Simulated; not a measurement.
SiHSCl at 2 levels of theory: results, times and hardware

SiHSCl has 4 atoms, and is taken here as neutral and with spin multiplicity 1. A geometry optimisation at the MP2/def2-TZVP level (117 basis functions) needed 40 s, on 1 thread of an Arm Neoverse N1. Every run below took under a minute.

Neighbour distances at the start: Si–Cl 2.00 Å, Si–S 1.98 Å, Si–H 1.45 Å. Geometry optimisation, computed with an electronic-structure code. Settings: def2-TZVP (117 functions). PBE0 took 19 s on 1 thread of an Arm Neoverse V1. Result: energy −1148.16948 hartree, dipole 2.25 D.

Neighbour distances at the start: Si–Cl 2.07 Å, Si–S 1.96 Å, Si–H 1.50 Å. Geometry optimisation, computed with an electronic-structure code. Settings: def2-TZVP (117 functions). MP2 took 40 s on 1 thread of an Arm Neoverse N1. Result: energy −1147.09943 hartree, correlation energy −0.45714 hartree.

The MP2 run was launched with:
    dft run input.yaml --threads 1 --pin off --max-ram 2560MiB --backend cpu --events-out ev --progress --plain --runs-dir out

Times are wall-clock times, each measured once on a shared host, where other jobs can slow it. The times of the program are those of a development build of December 2026. Unless noted, its times include a search for a lower state from other starts. The results hold for the settings shown, and need not be converged.
